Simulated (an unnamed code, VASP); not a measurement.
NaTlO at 2 levels of theory: results, times and hardware

The system is a crystal of composition NaTlO. A relaxation of cell and atoms at the r²SCAN+rVV10 level (6 atoms, 6×6×4 k mesh) took 80 s in the unnamed code, on 2 threads of an Arm Neoverse V2.

Starting cell: 6 atoms, space group P4/nmm, edges of 3.608, 3.608 and 8.017 Å, angles of 90°, 17.40 Å³ per atom. Relaxation of cell and atoms, run with the unnamed code. Settings: plane waves to 500 eV with PAW; a 6×6×4 k mesh; no spin polarisation. r²SCAN+rVV10 took 80 s on 2 threads of an Arm Neoverse V2. Result: relaxed volume 17.34 Å³/atom, gap 1.23 eV.

The cell is the same as at the start above. Single point with forces, stress and fields on a grid, run with VASP 6.6.1. Settings: plane waves to 600 eV with PAW (Na_pv, O, Tl_d); a 6×6×4 k mesh; no spin polarisation; PBEsol, with 1 MPI rank on an AMD EPYC (Zen 5). Result: gap 0.97 eV, pressure 0.1 GPa, largest force 0.031 eV/Å.

The r²SCAN+rVV10 run was launched with:
    dft run input.yaml --threads 2 --pin off --max-ram 2211MiB --backend cpu --events-out ev --progress --plain --runs-dir out

Each time is the wall time of a single run on a host shared with other jobs, which makes it rough. The times of the unnamed code are those of a development build of December 2026. Gaps are read on the k mesh, which can miss the band edges. Results belong to these settings; their convergence is not shown here.
